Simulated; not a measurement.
# How long does r²SCAN take for Zr2Nb2F3?

The system is a crystal of composition Zr2Nb2F3. A run at the r²SCAN level (7 atoms, 12×12×4 k mesh) finished in 30 s, on 1 thread of an Intel Xeon Platinum 8375C (Ice Lake).

Cell: 7 atoms, space group P-3m1, edges of 3.702, 3.702 and 9.268 Å, angles of 90°, 90° and 120°, 15.71 Å³ per atom. Single points with forces and stress, run with an electronic-structure code. Settings: no spin polarisation. Each run used 1 thread of an Intel Xeon Platinum 8375C (Ice Lake).

| Method | Basis | k mesh | Gap (eV) | Pressure (GPa) | Largest force (eV/Å) | Wall time |
| --- | --- | --- | --- | --- | --- | --- |
| PBE | PAW, 420 eV | 6×6×4 | none | 0.0 | 0.010 | 5.0 s |
| r²SCAN | PAW, 500 eV | 12×12×4 | none | −2.5 | 0.221 | 30 s |

No ratio is drawn from the two times, since the runs differ in settings.

The r²SCAN run was launched with `dft run input.yaml --threads 1 --pin off --max-ram 2560MiB --backend cpu --events-out ev --progress --plain --runs-dir out`.

Each time is the wall time of a single run on a host shared with other jobs, which makes it rough. The program was a development build of December 2026, and later builds may differ in speed. Results belong to these settings; their convergence is not shown here.
